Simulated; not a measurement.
# How long does PBE0 take for C2Si3?

C2Si3 has 5 atoms, and is taken here with a charge of −1 and with spin multiplicity 2. A run at the PBE0-D4/def2-TZVPD level (203 basis functions) took 11 s, on 4 threads of an Intel Xeon at 2.8 GHz.

Neighbour distances: Si–Si 2.32 to 2.40 Å, Si–C 1.82 to 2.21 Å, C–C 1.32 Å. Single points, run with an electronic-structure code. Settings: def2-TZVPD (203 functions); unrestricted; no search from other starts. Each run used 4 threads of an Intel Xeon at 2.8 GHz.
- PBE-D4 (started from an earlier run): 3.3 s; energy −944.11989 hartree
- r²SCAN-D4 (started from an earlier run): 8.5 s; energy −944.51086 hartree
- PBE0-D4: 11 s; energy −944.18212 hartree

No ratio to PBE-D4 is drawn for r²SCAN-D4 or PBE0-D4, because of different settings or a start from an earlier run. The highest filled level lies above zero in at least one run, where the extra charge is then held only by the finite basis.

The PBE0-D4 run was launched with `dft run in.yaml --threads 4 --pin off --events-out ev --progress --plain --max-ram 4787MiB`.

Each time is the wall time of a single run on a host shared with other jobs, which makes it rough. The program was a development build of December 2026, and later builds may differ in speed. The results hold for the settings shown, and need not be converged.
